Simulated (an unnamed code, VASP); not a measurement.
The cost of calculations on W16SiSe36

The system is a supercell of composition W16SiSe36 with a charge of −4 per cell. A run at the PBE0 level (53 atoms, 1×1×1 k mesh) took 13 min in VASP, on one NVIDIA H100 GPU and 4 MPI ranks on an AMD EPYC 7R13 (Zen 3).

Cell: 53 atoms, edges of 9.750, 9.750 and 12.826 Å, angles of 90°, 90° and 120°, 19.92 Å³ per atom. Single points with forces and stress, computed with VASP 6.6.1. Settings: plane waves to 400 eV with PAW (Se, Si, W_sv); a 1×1×1 k mesh; no spin polarisation.

Method  Largest force (eV/Å)  Wall time  Hardware                                              Notes
PBE     0.064                 4.6 min    1 MPI rank, Intel Xeon
PBE0    0.597                 13 min     1 × NVIDIA H100 + 4 MPI ranks, AMD EPYC 7R13 (Zen 3)  PRECFOCK = Fast

No cost ratio is given, since the runs differ in hardware and settings. The time of PBE0 includes a first step with PBE, which took 3.6 min.

Cell: 53 atoms, edges of 9.750, 9.750 and 12.826 Å, angles of 90°, 90° and 120°, 19.92 Å³ per atom. Its atoms' positions may differ from those above. Single points with forces, run with the unnamed code. Settings: no spin polarisation. Each run used one NVIDIA H100 GPU and 2 threads of an AMD EPYC 7R13 (Zen 3).

Method  Basis                         k mesh         Gap (eV)  Largest force (eV/Å)
PBE     PAW (an earlier set), 420 eV  2×2×2 shifted  0.16      0.662
r²SCAN  PAW (an earlier set), 500 eV  1×1×1 shifted  0.46      0.422

Each step of the PBE0 run was launched with:
    mpirun -np 4 vasp_gam > vasp.out

Each time is the wall time of a single run on a shared host, where other jobs can slow it. Other jobs may have used the GPU too. Gaps lie between the cell's highest filled and lowest empty level on the k mesh. The 1×1×1 mesh is coarse, and a denser one would cost more. The results hold for the settings shown, and need not be converged.
